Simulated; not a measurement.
Timings for RbBiF4: PBE and r²SCAN

The system is a crystal of composition RbBiF4. A run at the r²SCAN level (6 atoms, 6×6×6 k mesh) needed 11 s, on 1 thread of an Intel Xeon 6975P-C (Granite Rapids).

Cell: 6 atoms, space group R-3m, edges of 7.801 Å, angles of 31.5°, 19.14 Å³ per atom. Single points, computed with an electronic-structure code. Settings: a 6×6×6 k mesh; no spin polarisation. Each run used 1 thread of an Intel Xeon 6975P-C (Granite Rapids).

Method  Basis        Gap (eV)  Pressure (GPa)  Largest force (eV/Å)  Wall time  Notes
PBE     PAW, 420 eV  4.66      –               –                     4.9 s      started from an earlier run; also analysis of states
r²SCAN  PAW, 500 eV  5.16      −2.5            0.179                 11 s       also forces and stress

No cost ratio is given, since the runs differ in settings.

The r²SCAN run was launched with:
    dft run input.yaml --threads 1 --pin off --max-ram 2560MiB --backend cpu --events-out ev --progress --plain --runs-dir out

Times are wall-clock times, each measured once on a shared host, where other jobs can slow it. The program was a development build of December 2026, and later builds may differ in speed. Gaps are read on the k mesh, which can miss the band edges. Results belong to these settings; their convergence is not shown here.
